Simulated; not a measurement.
# How long does CCSD(T) take for B3SiH5?

B3SiH5 has 9 atoms, and is taken here as neutral and with spin multiplicity 1. A run at the CCSD(T)/def2-TZVPP level (205 basis functions) finished in 47 s, on 2 threads of an Arm Neoverse V2. Every run below took under a minute.

Neighbour distances: B–Si 1.94 to 2.05 Å, B–B 1.66 to 1.68 Å, B–H 1.19 to 1.24 Å. Single points, run with an electronic-structure code. Settings: def2-TZVPP (205 functions). Each one ran with 2 threads of an Arm Neoverse V2.

| Method | Energy (hartree) | Correlation energy (hartree) | HOMO–LUMO gap (eV) | Wall time | Notes |
| --- | --- | --- | --- | --- | --- |
| PBE-D4 | −366.72689 | – | – | 2.4 s |  |
| r²SCAN-D4 | −366.91890 | – | – | 5.5 s |  |
| B3LYP-D4 | −367.04088 | – | – | 3.1 s |  |
| PBE0-D4 | −366.76929 | – | 5.19 | 3.2 s |  |
| ωB97M-V | −366.92089 | – | – | 11 s |  |
| CCSD(T) | −366.32521 | −0.51991 | – | 47 s | 8 frozen orbitals |

With matching settings and hardware, r²SCAN-D4 took about 2.3 times as long as PBE-D4, ωB97M-V about 4.4 times and CCSD(T) about 20 times.

The CCSD(T) run was launched with `dft run in.yaml --threads 2 --pin off --events-out ev --progress --plain --max-ram 4352MiB`.

Times are wall-clock times, each measured once on a host shared with other jobs, which makes it rough. The program was a development build of December 2026, and later builds may differ in speed. Unless noted, its times include a search for a lower state from other starts. The results hold for the settings shown, and need not be converged.
